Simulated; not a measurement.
# Timings for Al2Sb2: r²SCAN and HSE06

The system is an interface cell of composition Al2Sb2. A run at the HSE06 level (4 atoms, 4×3×4 k mesh) finished in 42 s, on one NVIDIA H100 GPU and 2 threads of an AMD EPYC 7R13 (Zen 3). Every run below took under a minute.

Cell: 4 atoms, edges of 4.304, 6.087 and 4.390 Å, angles of 90°. Single points with forces, populations and analysis of states, computed with an electronic-structure code. Settings: a 4×3×4 k mesh; no spin polarisation. Each run used one NVIDIA H100 GPU and 2 threads of an AMD EPYC 7R13 (Zen 3).
- r²SCAN (plane waves to 500 eV with PAW): 14 s; gap 1.31 eV, largest force 0.005 eV/Å
- HSE06 (plane waves to 420 eV with PAW): 42 s; gap 1.60 eV, largest force 0.006 eV/Å

No ratio is drawn from the two times, since the runs differ in settings.

The HSE06 run was launched with `dft run in.yaml --threads 2 --pin off --max-ram 30400MiB --runs-dir r --events-out ev --progress --plain --backend cuda --devices 0, --max-vram 18GiB`.

Each time is the wall time of a single run on a host shared with other jobs, which makes it rough. Other jobs may have used the GPU too. The times of the program are those of a development build of December 2026. Gaps lie between the cell's highest filled and lowest empty level on the k mesh. Results belong to these settings; their convergence is not shown here.
